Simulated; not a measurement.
# How long does PBE0 take for C3H4Zn?

C3H4Zn has 8 atoms, and is taken here as neutral and with spin multiplicity 3, which need not be its ground state. A run at the PBE0-D4/def2-TZVP level (165 basis functions) took 96 s, on 4 threads of an Intel Xeon at 2.5 GHz. Every run below took under five minutes.

Neighbour distances: Zn–C 1.90 to 1.94 Å, C–C 1.22 Å, C–H 1.08 to 1.10 Å. Single points, run with an electronic-structure code. Settings: def2-TZVP (165 functions); unrestricted; no search from other starts. Each one ran with 4 threads of an Intel Xeon at 2.5 GHz.
- PBE-D4 (started from an earlier run): 49 s; energy −1895.49378 hartree
- r²SCAN-D4 (started from an earlier run): 42 s; energy −1895.83738 hartree
- PBE0-D4: 96 s; energy −1895.52399 hartree

No ratio to PBE-D4 is drawn for r²SCAN-D4 or PBE0-D4, because of different settings or a start from an earlier run.

The PBE0-D4 run was launched with `dft run in.yaml --threads 4 --pin off --events-out ev --progress --plain --max-ram 3916MiB`.

Times are wall-clock times, each measured once on a shared host, where other jobs can slow it. The program was a development build of December 2026, and later builds may differ in speed. The results hold for the settings shown, and need not be converged.
